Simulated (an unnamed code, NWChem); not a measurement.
# Timings for C2H5AlCl2O: LDA, CCSD(T) and more

C2H5AlCl2O (SMILES CC[O][Al]([Cl])[Cl]) has 11 atoms, and is taken here as neutral and with spin multiplicity 1. A run at the CCSD(T)/def2-TZVPP level (289 basis functions) finished in 2.8 min in the unnamed code, on 4 threads of an Intel Xeon at 2.8 GHz.

Neighbour distances include: Al–Cl 2.07 to 2.08 Å, Al–O 1.67 Å, C–O 1.41 Å, C–C 1.51 Å. Single points, run with the unnamed code. Each one ran with 4 threads of an Intel Xeon at 2.8 GHz.

| Method | Basis | Energy (hartree) | Correlation energy (hartree) | HOMO–LUMO gap (eV) | Dipole (D) | Wall time | Notes |
| --- | --- | --- | --- | --- | --- | --- | --- |
| LDA | def2-TZVPP (289 functions) | −1312.26178 | – | 5.25 | – | 1.4 s |  |
| revPBE-D4 | def2-TZVPP (289 functions) | −1317.31766 | – | 5.50 | – | 2.1 s |  |
| B97M-V | def2-TZVPP (289 functions) | −1317.25697 | – | 6.07 | – | 8.5 s |  |
| r²SCAN-D4 | def2-TZVPP (289 functions) | −1317.40444 | – | 6.18 | 1.90 | 4.3 s | also forces |
| HSE06-D4 | def2-TZVPP (289 functions) | −1316.95448 | – | 7.00 | – | 3.9 s |  |
| LC-ωPBE | def2-TZVPP (289 functions) | −1317.14490 | – | 12.84 | – | 2.9 s |  |
| PBE0-D4 | def2-TZVPP (289 functions) | −1316.98456 | – | 7.78 | – | 3.4 s |  |
| B2PLYP | def2-TZVPP (289 functions) | −1317.07719 | – | – | – | 6.0 s | 18 frozen orbitals |
| MP2 | def2-QZVPP (531 functions) | −1315.88714 | −1.11285 | – | – | 23 s | 18 frozen orbitals |
| RPA@PBE | def2-TZVPP (289 functions) | −1316.34006 | −1.67322 | – | – | 5.5 s | 18 frozen orbitals |
| CCSD(T) | def2-TZVPP (289 functions) | −1315.86022 | −1.12595 | – | – | 2.8 min | 18 frozen orbitals |

On like hardware and at like settings, B2PLYP/def2-TZVPP took about 4.1 times as long as LDA/def2-TZVPP, RPA@PBE/def2-TZVPP about 3.8 times and CCSD(T)/def2-TZVPP about 120 times. No ratio to LDA/def2-TZVPP is drawn for r²SCAN-D4/def2-TZVPP or MP2/def2-QZVPP, since the runs differ in settings.

Neighbour distances include: Al–Cl 2.07 to 2.08 Å, Al–O 1.67 Å, C–O 1.41 Å, C–C 1.51 Å. Single points, computed with NWChem 7.3.0.

| Method | Basis | Energy (hartree) | HOMO–LUMO gap (eV) | Dipole (D) | Notes |
| --- | --- | --- | --- | --- | --- |
| HF | def2-SVP (121 functions) | −1314.15321 | 14.76 | 2.06 | also forces |
| PBE0 | def2-SVP (121 functions) | −1316.39481 | – | 1.93 | also forces |
| B2PLYP | 6-31G** (121 functions) | −1316.83907 | – | – | 18 frozen orbitals |

No ratio to HF/def2-SVP is drawn for PBE0/def2-SVP or B2PLYP/6-31G**, since the runs differ in hardware or settings.

The CCSD(T)/def2-TZVPP run was launched with `dft run in.yaml --threads 4 --pin off --events-out ev --progress --plain --max-ram 10444MiB`.

Times are wall-clock times, each measured once on a host shared with other jobs, which makes it rough. The times of the unnamed code are those of a development build of December 2026. Unless noted, its times include a search for a lower state from other starts. Results belong to these settings; their convergence is not shown here.
